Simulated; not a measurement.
C2H4N at 6 levels of theory: results, times and hardware

C2H4N has 7 atoms, and is taken here with a charge of −1 and with spin multiplicity 1. A run at the CCSD(T)/def2-TZVPPD level (179 basis functions) needed 26 s, on 2 threads of an Arm Neoverse V2. Every run below took under a minute.

Neighbour distances: C–N 1.31 Å, C–H 1.09 to 1.10 Å. Single points, run with an electronic-structure code. Settings: def2-TZVPPD (179 functions). Each run used 2 threads of an Arm Neoverse V2.

Method     Energy (hartree)  Correlation energy (hartree)  HOMO–LUMO gap (eV)  Wall time  Notes
PBE-D4     −133.19903        –                             –                   1.2 s
r²SCAN-D4  −133.28101        –                             –                   2.4 s
B3LYP-D4   −133.37762        –                             –                   1.7 s
PBE0-D4    −133.20000        –                             3.23                1.4 s
ωB97M-V    −133.29456        –                             –                   5.0 s
CCSD(T)    −133.07404        −0.61376                      –                   26 s       3 frozen orbitals

On like hardware and at like settings, r²SCAN-D4 took about 2.0 times as long as PBE-D4, ωB97M-V about 4.2 times and CCSD(T) about 21 times. The highest filled level lies above zero in at least one run, where the extra charge is then held only by the finite basis.

The CCSD(T) run was launched with:
    dft run in.yaml --threads 2 --pin off --events-out ev --progress --plain --max-ram 4352MiB

Times are wall-clock times, each measured once on a host shared with other jobs, which makes it rough. The program was a development build of December 2026, and later builds may differ in speed. Unless noted, its times include a search for a lower state from other starts. The results hold for the settings shown, and need not be converged.
